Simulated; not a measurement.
The cost of calculations on Mg4Te3S

The system is a crystal of composition Mg4Te3S. A relaxation of cell and atoms at the r²SCAN+rVV10 level (8 atoms, 6×6×2 k mesh) took 68 s, on 4 threads of an Arm Neoverse V1. Every run below took under five minutes.

Starting cell: 8 atoms, space group P4/mmm, edges of 3.492, 3.492 and 14.807 Å, angles of 90°, 22.57 Å³ per atom. Relaxation of cell and atoms, computed with an electronic-structure code. Settings: plane waves to 500 eV with PAW; a 6×6×2 k mesh; no spin polarisation. r²SCAN+rVV10 took 68 s on 4 threads of an Arm Neoverse V1. Result: relaxed volume 23.00 Å³/atom, no gap.

Starting cell: 8 atoms, space group P1, edges of 3.524, 3.502 and 14.705 Å, angles of 90.6°, 90.3° and 90.6°, 22.68 Å³ per atom. Relaxation of cell and atoms, run with an electronic-structure code. Further output: fields on a grid. Settings: plane waves to 420 eV with PAW; a 6×6×2 k mesh; no spin polarisation. PBEsol took 4.2 min on 4 threads of an Arm Neoverse V1. Result: relaxed volume 24.03 Å³/atom, gap 0.96 eV.

The r²SCAN+rVV10 run was launched with:
    dft run input.yaml --threads 4 --pin off --max-ram 4608MiB --backend cpu --events-out ev --progress --plain --runs-dir out

Times are wall-clock times, each measured once on a shared host, where other jobs can slow it. The program was a development build of December 2026, and later builds may differ in speed. Gaps are read on the k mesh, which can miss the band edges. Results belong to these settings; their convergence is not shown here.
